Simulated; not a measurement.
# Timings for Ga2Ge62: PBEsol and HSE06

The system is a supercell of composition Ga2Ge62 with a charge of −2 per cell. A run at the HSE06 level (64 atoms, 1×1×1 shifted k mesh) finished in 40 s, on one NVIDIA GB200 GPU and 8 threads of an Arm Neoverse V2. Every run below took under a minute.

Cell: 64 atoms, edges of 11.351 Å, angles of 90°, 22.85 Å³ per atom. Single point with forces, populations and analysis of states, computed with an electronic-structure code. Settings: plane waves to 420 eV with PAW; a 1×1×1 shifted k mesh; no spin polarisation; symmetry off. HSE06 took 40 s on one NVIDIA GB200 GPU and 8 threads of an Arm Neoverse V2. Result: largest force 0.101 eV/Å.

At one k point in this cell, the results of HSE06 may be off.

Starting cell: 64 atoms, edges of 11.351 Å, angles of 90°, 22.85 Å³ per atom. Its atoms' positions may differ from those above. Relaxation of the atoms, computed with an electronic-structure code. Further output: populations. Settings: plane waves to 420 eV with PAW; a 1×1×1 shifted k mesh; no spin polarisation; symmetry off. PBEsol took 3.8 s on one NVIDIA GB200 GPU and 8 threads of an Arm Neoverse V2. Result: gap 0.46 eV.

The HSE06 run was launched with `dft run in.yaml --threads 8 --pin off --max-ram 118750MiB --runs-dir r --events-out ev --progress --plain --backend cuda --devices 0, --max-vram 170GiB`.

Times are wall-clock times, each measured once on a shared host, where other jobs can slow it. Other jobs may have used the GPU too. The program was a development build of December 2026, and later builds may differ in speed. Gaps lie between the cell's highest filled and lowest empty level on the k mesh. Results belong to these settings; their convergence is not shown here.
